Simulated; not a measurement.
How long does CCSD(T) take for C2H5BS?

C2H5BS has 9 atoms, and is taken here as neutral and with spin multiplicity 1. A run at the CCSD(T)/def2-TZVPP level (205 basis functions) finished in 49 s, on 2 threads of an AMD EPYC 7B13 (Zen 3).

Neighbour distances include: C–S 1.73 Å, B–S 1.94 Å, C–C 1.37 Å, B–C 1.76 to 1.95 Å. Single points, run with an electronic-structure code. Settings: def2-TZVPP (205 functions). Hardware for each run: 2 threads of an AMD EPYC 7B13 (Zen 3).

Method     Energy (hartree)  Correlation energy (hartree)  HOMO–LUMO gap (eV)  Wall time  Notes
PBE-D4     −501.95817        –                             –                   2.0 s
r²SCAN-D4  −502.18100        –                             –                   3.9 s
B3LYP-D4   −502.30644        –                             –                   2.7 s
PBE0-D4    −502.00630        –                             5.42                2.9 s
ωB97M-V    −502.19372        –                             –                   7.5 s
CCSD(T)    −501.55222        −0.69431                      –                   49 s       8 frozen orbitals

On like hardware and at like settings, r²SCAN-D4 took about 2.0 times as long as PBE-D4, ωB97M-V about 3.8 times and CCSD(T) about 25 times.

The CCSD(T) run was launched with:
    dft run in.yaml --threads 2 --pin off --events-out ev --progress --plain --max-ram 4352MiB

Each time is the wall time of a single run on a host shared with other jobs, which makes it rough. The program was a development build of December 2026, and later builds may differ in speed. Unless noted, its times include a search for a lower state from other starts. The results hold for the settings shown, and need not be converged.
